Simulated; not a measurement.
# CH4SeSi: results and run times by method

CH4SeSi has 7 atoms, and is taken here as neutral and with spin multiplicity 1. A run at the CCSD(T)/def2-TZVPP level (177 basis functions) finished in 55 s, on 2 threads of an Arm Neoverse V2. Every run below took under a minute.

Neighbour distances: Si–Se 2.28 Å, Si–C 1.90 Å, Se–H 1.47 Å, C–H 1.09 Å. Single points, run with an electronic-structure code. Settings: def2-TZVPP (177 functions). Each one ran with 2 threads of an Arm Neoverse V2.

| Method | Energy (hartree) | Correlation energy (hartree) | HOMO–LUMO gap (eV) | Wall time | Notes |
| --- | --- | --- | --- | --- | --- |
| PBE-D4 | −2731.01423 | – | – | 1.9 s |  |
| r²SCAN-D4 | −2731.50991 | – | – | 4.2 s |  |
| B3LYP-D4 | −2731.64504 | – | – | 3.0 s |  |
| PBE0-D4 | −2731.12275 | – | 4.31 | 3.0 s |  |
| ωB97M-V | −2731.39372 | – | – | 9.0 s |  |
| CCSD(T) | −2729.60294 | −0.61472 | – | 55 s | 15 frozen orbitals |

With matching settings and hardware, r²SCAN-D4 took about 2.2 times as long as PBE-D4, ωB97M-V about 4.7 times and CCSD(T) about 28 times.

The CCSD(T) run was launched with `dft run in.yaml --threads 2 --pin off --events-out ev --progress --plain --max-ram 4352MiB`.

Each time is the wall time of a single run on a host shared with other jobs, which makes it rough. The program was a development build of December 2026, and later builds may differ in speed. Unless noted, its times include a search for a lower state from other starts. Results belong to these settings; their convergence is not shown here.
